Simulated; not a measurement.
How long does CCSD(T) take for CH7BO2Si?

CH7BO2Si has 12 atoms, and is taken here as neutral and with spin multiplicity 1. A run at the CCSD(T)/def2-TZVPP level (264 basis functions) needed 2.8 min, on 4 threads of an Arm Neoverse V1. Every run below took under five minutes.

Neighbour distances include: B–Si 2.04 Å, C–O 1.30 to 1.32 Å, B–C 1.52 Å, Si–H 1.49 to 1.50 Å. Single points, computed with an electronic-structure code. Each run used 4 threads of an Arm Neoverse V1.

Method     Basis                       Energy (hartree)  Correlation energy (hartree)  HOMO–LUMO gap (eV)  Dipole (D)  Wall time  Notes
PBE-D4     def2-TZVPP (264 functions)  −506.79261        –                             4.09                3.95        2.5 s      also forces
r²SCAN-D4  def2-TZVPP (264 functions)  −507.05198        –                             4.52                3.99        4.4 s      also forces
B3LYP-D4   def2-TZVPP (264 functions)  −507.23436        –                             5.65                4.00        4.3 s      also forces
PBE0-D4    def2-TZVPP (264 functions)  −506.82916        –                             6.09                –           2.9 s
ωB97X-V    def2-TZVPP (264 functions)  −507.07327        –                             10.47               –           8.0 s
B2PLYP     def2-TZVPP (264 functions)  −506.90087        –                             –                   –           5.5 s      9 frozen orbitals
MP2        def2-QZVPP (508 functions)  −506.32795        −0.95231                      –                   –           23 s       9 frozen orbitals
CCSD(T)    def2-TZVPP (264 functions)  −506.32397        −0.96729                      –                   –           2.8 min    9 frozen orbitals

At the same numerical settings on the same kind of machine, r²SCAN-D4/def2-TZVPP took about 1.7 times as long as PBE-D4/def2-TZVPP, and B3LYP-D4/def2-TZVPP about 1.7 times. No ratio to PBE-D4/def2-TZVPP is drawn for the other higher levels, since the runs differ in settings.

The CCSD(T)/def2-TZVPP run was launched with:
    dft run in.yaml --threads 4 --pin off --events-out ev --progress --plain --max-ram 10444MiB

Each time is the wall time of a single run on a host shared with other jobs, which makes it rough. The times of the program are those of a development build of December 2026. Unless noted, its times include a search for a lower state from other starts. Results belong to these settings; their convergence is not shown here.
